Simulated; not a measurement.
# How long does r²SCAN take for MnAl6?

The system is a crystal of composition MnAl6. A run at the r²SCAN level (14 atoms, 4×4×2 k mesh) finished in 42 s, on 4 threads of an Intel Xeon Platinum 8375C (Ice Lake).

Cell: 14 atoms, space group Cmcm, edges of 4.910, 4.910 and 8.757 Å, angles of 90°, 90° and 81.1°, 14.90 Å³ per atom. Single points with forces and stress, run with an electronic-structure code.
- PBE (plane waves to 420 eV with PAW; 4×4×2 mesh; no spin polarisation): 6.6 s on 1 thread of an Arm Neoverse V2; no gap, pressure 3.3 GPa, largest force 0.181 eV/Å
- PBEsol (plane waves to 420 eV with PAW; 8×8×4 mesh; no spin polarisation; also populations): 7.0 s on 4 threads of a virtual AMD Turin (Zen 5); no gap, pressure 0.8 GPa, largest force 0.053 eV/Å
- r²SCAN (plane waves to 500 eV with PAW; 4×4×2 mesh; spin-polarised; also populations): 42 s on 4 threads of an Intel Xeon Platinum 8375C (Ice Lake); no gap, pressure 0.4 GPa, largest force 0.110 eV/Å, net moment 0.12 μB

No ratio to PBE is drawn for r²SCAN, since the runs differ in hardware and settings.

The r²SCAN run was launched with `dft run input.yaml --threads 4 --pin off --max-ram 10240MiB --backend cpu --events-out ev --progress --plain --runs-dir out`.

Times are wall-clock times, each measured once on a host shared with other jobs, which makes it rough. The times of the program are those of a development build of December 2026. Some runs may not have reached the lowest state. The results hold for the settings shown, and need not be converged.
